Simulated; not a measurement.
# How long does CCSDT(Q) take for AlBSi?

AlBSi has 3 atoms, and is taken here as neutral and with spin multiplicity 3, which need not be its ground state. A run at the CCSDT(Q)/cc-pVTZ level (98 basis functions) needed 27 s, on one NVIDIA H100 GPU and 2 threads of an AMD EPYC 7R13 (Zen 3).

Neighbour distances: Al–Si 2.51 Å, B–Si 1.84 Å. Single points, run with an electronic-structure code. Settings: cc-pVTZ (98 functions).

| Method | Energy (hartree) | Correlation energy (hartree) | Dipole (D) | Wall time | Hardware | Notes |
| --- | --- | --- | --- | --- | --- | --- |
| PBE | −556.26959 | – | – | 6.5 s | 1 × NVIDIA H100 + 2 threads, AMD EPYC 7R13 (Zen 3) | unrestricted |
| r²SCAN | −556.51687 | – | 2.04 | 6.0 s | 1 × NVIDIA H100 + 2 threads, AMD EPYC 7R13 (Zen 3) | unrestricted; also forces |
| HF | −555.37827 | – | – | 20 s | 1 thread, AMD EPYC 7R13 (Zen 3) | unrestricted |
| B3LYP | −556.62640 | – | – | 2.9 s | 1 × NVIDIA H100 + 2 threads, AMD EPYC 7R13 (Zen 3) | unrestricted |
| PBE0 | −556.31373 | – | 2.47 | 2.3 s | 1 × NVIDIA H100 + 2 threads, AMD EPYC 7R13 (Zen 3) | unrestricted; also forces |
| ωB97M-V | −556.53496 | – | 3.20 | 3.2 s | 1 × NVIDIA H100 + 2 threads, AMD EPYC 7R13 (Zen 3) | unrestricted; also forces |
| PBE-QIDH | −556.11739 | – | – | 5.5 s | 1 × NVIDIA H100 + 2 threads, AMD EPYC 7R13 (Zen 3) | 11 frozen orbitals; unrestricted |
| RPA@PBE | −555.77639 | −0.44502 | – | 19 s | 1 × NVIDIA H100 + 2 threads, AMD EPYC 7R13 (Zen 3) | 11 frozen orbitals; unrestricted |
| BCCD(T) | −555.63333 | −0.27189 | – | 32 s | 1 × NVIDIA H100 + 2 threads, AMD EPYC 7R13 (Zen 3) | 11 frozen orbitals; restricted open-shell |
| CCSDT(Q) | −555.63828 | −0.27683 | – | 27 s | 1 × NVIDIA H100 + 2 threads, AMD EPYC 7R13 (Zen 3) | 11 frozen orbitals; restricted open-shell |

No ratio to PBE is drawn for the higher levels, because of different settings or searches for a lower state. ⟨S²⟩ of the unrestricted determinant reaches 2.68, against 2.00 for a pure spin state. The T1 diagnostic reaches 0.066, so coupled cluster is less dependable here than usual.

The CCSDT(Q) run was launched with `dft run in.yaml --threads 2 --pin off --events-out ev --progress --plain --max-ram 16896MiB --backend cuda --devices 0, --max-vram 18GiB`.

Times are wall-clock times, each measured once on a host shared with other jobs, which makes it rough. Other jobs may have used the GPU too. The program was a development build of December 2026, and later builds may differ in speed. Unless noted, its times include a search for a lower state from other starts. Results belong to these settings; their convergence is not shown here.
